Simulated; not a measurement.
# Timings for GeSi2H2F: HF and r²SCAN

GeSi2H2F has 6 atoms, and is taken here as neutral and with spin multiplicity 2. A run at the r²SCAN-D4/def2-SVP level (92 basis functions) finished in 4.5 s, on 2 threads of an Intel Xeon Platinum 8375C (Ice Lake). Every run below took under ten seconds.

Neighbour distances: Ge–Si 2.49 Å, Ge–F 1.89 Å, Si–Si 2.23 Å, Si–H 1.52 Å. No bond of normal length joins GeSi2HF and H, which come within 1.93 Å. Single points, computed with an electronic-structure code. Settings: unrestricted. Each one ran with 2 threads of an Intel Xeon Platinum 8375C (Ice Lake).
- r²SCAN-D4 (def2-SVP, 92 functions; no search from other starts): 4.5 s; energy −2756.30317 hartree
- HF (STO-3G, 43 functions): 2.3 s; energy −2721.92443 hartree

No cost ratio is given, since the runs differ in settings. ⟨S²⟩ of the unrestricted determinant reaches 1.03, against 0.75 for a pure spin state.

The r²SCAN-D4/def2-SVP run was launched with `dft run input.yaml --threads 2 --pin off --max-ram 4350MiB --events-out events.jsonl --progress --plain --runs-dir runs`.

Each time is the wall time of a single run on a shared host, where other jobs can slow it. The times of the program are those of a development build of December 2026. Unless noted, its times include a search for a lower state from other starts. The results hold for the settings shown, and need not be converged.
